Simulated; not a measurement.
# CH6BLiSi: results and run times by method

CH6BLiSi has 10 atoms, and is taken here as neutral and with spin multiplicity 1. A run at the CCSD(T)/def2-TZVPP level (207 basis functions) took 59 s, on 2 threads of an Arm Neoverse V2.

Neighbour distances include: Si–C 1.93 Å, B–Si 1.86 Å, Li–Si 2.42 Å, Li–C 2.41 Å. Single points, computed with an electronic-structure code. Settings: def2-TZVPP (207 functions). Each run used 2 threads of an Arm Neoverse V2.

| Method | Energy (hartree) | Correlation energy (hartree) | HOMO–LUMO gap (eV) | Wall time | Notes |
| --- | --- | --- | --- | --- | --- |
| PBE-D4 | −363.30970 | – | – | 2.6 s |  |
| r²SCAN-D4 | −363.50823 | – | – | 5.5 s |  |
| B3LYP-D4 | −363.63161 | – | – | 3.0 s |  |
| PBE0-D4 | −363.35660 | – | 3.69 | 3.3 s |  |
| ωB97M-V | −363.50032 | – | – | 12 s |  |
| CCSD(T) | −362.95499 | −0.54371 | – | 59 s | 7 frozen orbitals |

On like hardware and at like settings, r²SCAN-D4 took about 2.1 times as long as PBE-D4, ωB97M-V about 4.6 times and CCSD(T) about 22 times.

The CCSD(T) run was launched with `dft run in.yaml --threads 2 --pin off --events-out ev --progress --plain --max-ram 4352MiB`.

Each time is the wall time of a single run on a shared host, where other jobs can slow it. The program was a development build of December 2026, and later builds may differ in speed. Unless noted, its times include a search for a lower state from other starts. The results hold for the settings shown, and need not be converged.
